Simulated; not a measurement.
Timings for Nb3S4: PBE, CCSD(T) and more

Nb3S4 has 7 atoms, and is taken here with a charge of +1 and with spin multiplicity 1. A run at the CCSD(T)/def2-SVP level (165 basis functions) took 2.7 min, on 4 threads of an Arm Neoverse V2, building on an earlier run.

Neighbour distances: Nb–Nb 2.55 to 3.44 Å, Nb–S 2.23 to 2.54 Å. Single points, run with an electronic-structure code. Settings: no search from other starts. Hardware for each run: 4 threads of an Arm Neoverse V2.

Method      Basis                      Energy (hartree)  Correlation energy (hartree)  HOMO–LUMO gap (eV)  Wall time  Notes
PBE-D4      def2-TZVP (268 functions)  −1763.23373       –                             1.04                8.0 s      core potential; started from an earlier run; also forces
r²SCAN-D4   def2-TZVP (268 functions)  −1763.79022       –                             1.31                17 s       core potential; started from an earlier run
HF          STO-3G (117 functions)     −12720.96187      –                             8.69                3.7 s
PBE0-D4     def2-TZVP (268 functions)  −1763.20416       –                             2.75                15 s       core potential; started from an earlier run
r²SCANh-D4  def2-TZVP (268 functions)  −1763.71053       –                             1.95                21 s       core potential; started from an earlier run
ωB97X-V     def2-TZVP (268 functions)  −1763.35418       –                             6.72                29 s       core potential; started from an earlier run
PBE-QIDH    def2-TZVP (268 functions)  −1762.63483       –                             –                   20 s       20 frozen orbitals; core potential; started from an earlier run
MP2         def2-TZVP (268 functions)  −1761.20602       −2.00947                      –                   32 s       20 frozen orbitals; core potential; started from an earlier run
CCSD(T)     def2-SVP (165 functions)   −1760.20478       −1.61066                      –                   2.7 min    20 frozen orbitals; core potential; started from an earlier run

No ratio to PBE-D4/def2-TZVP is drawn for the higher levels, since the runs differ in settings.

The CCSD(T)/def2-SVP run was launched with:
    dft run in.yaml --threads 4 --pin off --events-out ev --progress --plain --max-ram 4787MiB

Times are wall-clock times, each measured once on a host shared with other jobs, which makes it rough. The program was a development build of December 2026, and later builds may differ in speed. Results belong to these settings; their convergence is not shown here.
